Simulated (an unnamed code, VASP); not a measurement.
# How long does HSE06 take for Cd4TeO3?

The system is a crystal of composition Cd4TeO3. A run at the HSE06 level (8 atoms, 4×4×4 k mesh) needed 51 s in the unnamed code, on one NVIDIA H100 GPU and 2 threads of an AMD EPYC 7R13 (Zen 3).

Cell: 8 atoms, space group P-43m, edges of 5.415 Å, angles of 90°, 19.85 Å³ per atom. Single points with forces, stress and bands on a path, run with the unnamed code. Settings: no spin polarisation.

| Method | Basis | k mesh | Gap (eV) | Pressure (GPa) | Largest force (eV/Å) | Wall time | Hardware | Notes |
| --- | --- | --- | --- | --- | --- | --- | --- | --- |
| PBE | PAW, 420 eV | 6×6×6 | none | 2.7 | 0.067 | 20 s | 2 threads, AMD EPYC 7R13 (Zen 3) | also fields on a grid |
| r²SCAN | PAW, 500 eV | 6×6×6 | none | 0.0 | 0.009 | 16 s | 2 threads, AMD EPYC 7R13 (Zen 3) |  |
| HSE06 | PAW, 420 eV | 4×4×4 | none | 0.2 | 0.162 | 51 s | 1 × NVIDIA H100 + 2 threads, AMD EPYC 7R13 (Zen 3) |  |

No ratio to PBE is drawn for r²SCAN or HSE06, since the runs differ in hardware or settings.

Starting cell: 8 atoms, space group P-43m, edges of 5.483 Å, angles of 90°, 20.61 Å³ per atom. Relaxation of cell and atoms, computed with VASP 6.6.1. Settings: plane waves to 660 eV with PAW (Cd, O, Te); a 4×4×4 k mesh; no spin polarisation. r²SCAN result: relaxed volume 20.02 Å³/atom, no gap.

r²SCAN includes a first relaxation with PBE.

Each step of the r²SCAN (VASP) run was launched with `mpirun -np 1 vasp_std > vasp.out`.

Each time is the wall time of a single run on a shared host, where other jobs can slow it. Other jobs may have used the GPU too. The unnamed code was a development build of December 2026, and later builds may differ in speed. The results hold for the settings shown, and need not be converged.
